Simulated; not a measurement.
# Timings for Si7PH16: PBE, PBE0 and more

Si7PH16 has 24 atoms, and is taken here as neutral and with spin multiplicity 2. A run at the PBE0-D4/def2-TZVP level (392 basis functions) needed 4.6 min, on 4 threads of an AMD EPYC 7571. Every run below took under five minutes.

Neighbour distances: Si–P 2.31 Å, Si–Si 2.35 Å, P–H 1.42 Å, Si–H 1.49 to 1.50 Å. Single points, run with an electronic-structure code. Settings: def2-TZVP (392 functions); unrestricted; no search from other starts. Each run used 4 threads of an AMD EPYC 7571.

| Method | Energy (hartree) | Wall time | Notes |
| --- | --- | --- | --- |
| PBE-D4 | −2376.21962 | 1.8 min | started from an earlier run |
| BHLYP-D4 | −2377.42921 | 3.2 min | started from an earlier run |
| PBE0-D4 | −2376.45338 | 4.6 min |  |

No ratio to PBE-D4 is drawn for BHLYP-D4 or PBE0-D4, because of different settings or a start from an earlier run.

The PBE0-D4 run was launched with `dft run in.yaml --threads 4 --pin off --events-out ev --progress --plain --max-ram 6963MiB`.

Times are wall-clock times, each measured once on a host shared with other jobs, which makes it rough. The times of the program are those of a development build of December 2026. The results hold for the settings shown, and need not be converged.
